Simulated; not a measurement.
# C5H5BrO: results and run times by method

C5H5BrO (SMILES C=CC(C=O)=CBr) has 12 atoms, and is taken here as neutral and with spin multiplicity 1. A run at the CCSD(T)/def2-SVP level (141 basis functions) needed 38 s, on 4 threads of an Arm Neoverse V1.

Neighbour distances: C–Br 1.88 Å, C–O 1.21 Å, C–C 1.34 to 1.49 Å, C–H 1.09 to 1.12 Å. Single points, computed with an electronic-structure code. Hardware for each run: 4 threads of an Arm Neoverse V1.
- MP2 (def2-TZVPP, 304 functions; 15 frozen orbitals): 9.6 s; energy −2840.87552 hartree, correlation energy −1.29794 hartree
- CCSD(T) (def2-SVP, 141 functions; 15 frozen orbitals): 38 s; energy −2840.10450 hartree, correlation energy −1.14770 hartree

No cost ratio is given, since the runs differ in settings.

Another geometry was used too. Neighbour distances: C–Br 1.87 Å, C–O 1.20 Å, C–C 1.33 to 1.48 Å, C–H 1.08 to 1.10 Å. Single point, computed with an electronic-structure code. Settings: def2-SVP (141 functions); no search from other starts. r²SCAN-D4 took 2.3 s on 4 threads of an Arm Neoverse V1. Result: energy −2842.19312 hartree.

The CCSD(T)/def2-SVP run was launched with `dft run input.yaml --threads 4 --pin off --max-ram 7830MiB --events-out events.jsonl --progress --plain --runs-dir runs`.

Each time is the wall time of a single run on a host shared with other jobs, which makes it rough. The times of the program are those of a development build of December 2026. Unless noted, its times include a search for a lower state from other starts. The results hold for the settings shown, and need not be converged.
